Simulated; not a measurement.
# How long does PBE-QIDH take for Si16H28O?

Si16H28O has 45 atoms, and is taken here with a charge of +1 and with spin multiplicity 2. A run at the PBE-QIDH/def2-TZVP level (791 basis functions) finished in 25 s, on one NVIDIA H100 GPU and 2 threads of an AMD EPYC 7R13 (Zen 3), building on an earlier run. Every run below took under a minute.

Neighbour distances: Si–Si 2.35 to 2.38 Å, Si–O 1.80 to 1.87 Å, Si–H 1.50 to 1.55 Å. Single points, run with an electronic-structure code. Settings: def2-TZVP (791 functions); unrestricted; no search from other starts; density fitting. Each run used one NVIDIA H100 GPU and 2 threads of an AMD EPYC 7R13 (Zen 3).

| Method | Energy (hartree) | Wall time | Notes |
| --- | --- | --- | --- |
| PBE-D4 | −4721.53509 | 26 s | started from an earlier run |
| r²SCAN-D4 | −4723.52169 | 22 s | started from an earlier run |
| PBE0-D4 | −4721.99830 | 34 s |  |
| r²SCAN0-D4 | −4723.45570 | 21 s | started from an earlier run |
| r²SCANh-D4 | −4723.49371 | 30 s | started from an earlier run |
| PBE-QIDH | −4720.49121 | 25 s | 81 frozen orbitals; started from an earlier run |

No ratio to PBE-D4 is drawn for the higher levels, because of different settings or a start from an earlier run. A busy host probably lengthened several of these runs.

The PBE-QIDH run was launched with `dft run in.yaml --threads 2 --pin off --events-out ev --progress --plain --max-ram 32768MiB --backend cuda --devices 0, --max-vram 18GiB`.

Times are wall-clock times, each measured once on a host shared with other jobs, which makes it rough. Other jobs may have used the GPU too. The program was a development build of December 2026, and later builds may differ in speed. Results belong to these settings; their convergence is not shown here.
